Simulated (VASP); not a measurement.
# Hf2OsSi2 at 2 levels of theory: results, times and hardware

The system is a crystal of composition Hf2OsSi2. A run at the r²SCAN level (10 atoms, 5×5×8 k mesh) finished in 14 min in VASP, with 1 MPI rank on an Intel Xeon Platinum 8259CL (Cascade Lake).

Cell: 10 atoms, space group P4/mbm, edges of 6.485, 6.485 and 4.051 Å, angles of 90°, 17.04 Å³ per atom. Single points with forces, stress and fields on a grid, computed with VASP 6.6.1. Settings: plane waves to 520 eV with PAW (Hf_pv, Os, Si); no spin polarisation. Hardware for each run: 1 MPI rank on an Intel Xeon Platinum 8259CL (Cascade Lake).

| Method | k mesh | Gap (eV) | Pressure (GPa) | Largest force (eV/Å) | Wall time |
| --- | --- | --- | --- | --- | --- |
| PBEsol | 3×3×5 | none | −12.5 | 1.912 | 89 s |
| r²SCAN | 5×5×8 | none | −10.9 | 1.891 | 14 min |

No ratio is drawn from the two times, since the runs differ in settings. The forces show that the atoms are well away from equilibrium. The time of r²SCAN includes a first step with PBE, which took 4.0 min.

Each step of the r²SCAN run was launched with `mpirun -np 1 vasp_std > vasp.out`.

Each time is the wall time of a single run on a shared host, where other jobs can slow it. The results hold for the settings shown, and need not be converged.
